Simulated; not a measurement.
# The cost of calculations on CH8BNSSi

CH8BNSSi has 13 atoms, and is taken here as neutral and with spin multiplicity 1. A run at the CCSD(T)/def2-TZVPP level (289 basis functions) finished in 2.1 min, on 4 threads of an Intel Xeon Platinum 8375C (Ice Lake). Every run below took under five minutes.

Neighbour distances include: Si–S 2.22 Å, C–S 1.87 Å, B–S 2.01 Å, B–Si 1.96 Å. Single points, computed with an electronic-structure code. Each run used 4 threads of an Intel Xeon Platinum 8375C (Ice Lake).

| Method | Basis | Energy (hartree) | Correlation energy (hartree) | HOMO–LUMO gap (eV) | Dipole (D) | Wall time | Notes |
| --- | --- | --- | --- | --- | --- | --- | --- |
| LDA | def2-TZVPP (289 functions) | −806.59996 | – | 4.35 | – | 1.8 s |  |
| BLYP-D4 | def2-TZVPP (289 functions) | −810.21818 | – | 4.41 | – | 2.5 s |  |
| B97M-V | def2-TZVPP (289 functions) | −810.09569 | – | 4.88 | – | 8.5 s |  |
| r²SCAN-D4 | def2-TZVPP (289 functions) | −810.14289 | – | 4.89 | 2.69 | 4.5 s | also forces |
| HSE06-D4 | def2-TZVPP (289 functions) | −809.84418 | – | 5.53 | – | 3.9 s |  |
| PBE0-D4 | def2-TZVPP (289 functions) | −809.86640 | – | 6.29 | – | 3.5 s |  |
| r²SCANh-D4 | def2-TZVPP (289 functions) | −810.13428 | – | 5.56 | – | 5.5 s |  |
| PBE-QIDH | def2-TZVPP (289 functions) | −809.66589 | – | – | – | 6.5 s | 13 frozen orbitals |
| MP2 | def2-QZVPP (551 functions) | −809.06360 | −0.87468 | – | – | 27 s | 13 frozen orbitals |
| RPA@PBE | def2-TZVPP (289 functions) | −809.50311 | −1.40272 | – | – | 6.0 s | 13 frozen orbitals |
| CCSD(T) | def2-TZVPP (289 functions) | −809.07635 | −0.91318 | – | – | 2.1 min | 13 frozen orbitals |

With matching settings and hardware, PBE-QIDH/def2-TZVPP took about 3.7 times as long as LDA/def2-TZVPP, RPA@PBE/def2-TZVPP about 3.4 times and CCSD(T)/def2-TZVPP about 73 times. No ratio to LDA/def2-TZVPP is drawn for r²SCAN-D4/def2-TZVPP or MP2/def2-QZVPP, since the runs differ in settings.

The CCSD(T)/def2-TZVPP run was launched with `dft run in.yaml --threads 4 --pin off --events-out ev --progress --plain --max-ram 10444MiB`.

Times are wall-clock times, each measured once on a shared host, where other jobs can slow it. The program was a development build of December 2026, and later builds may differ in speed. Unless noted, its times include a search for a lower state from other starts. Results belong to these settings; their convergence is not shown here.
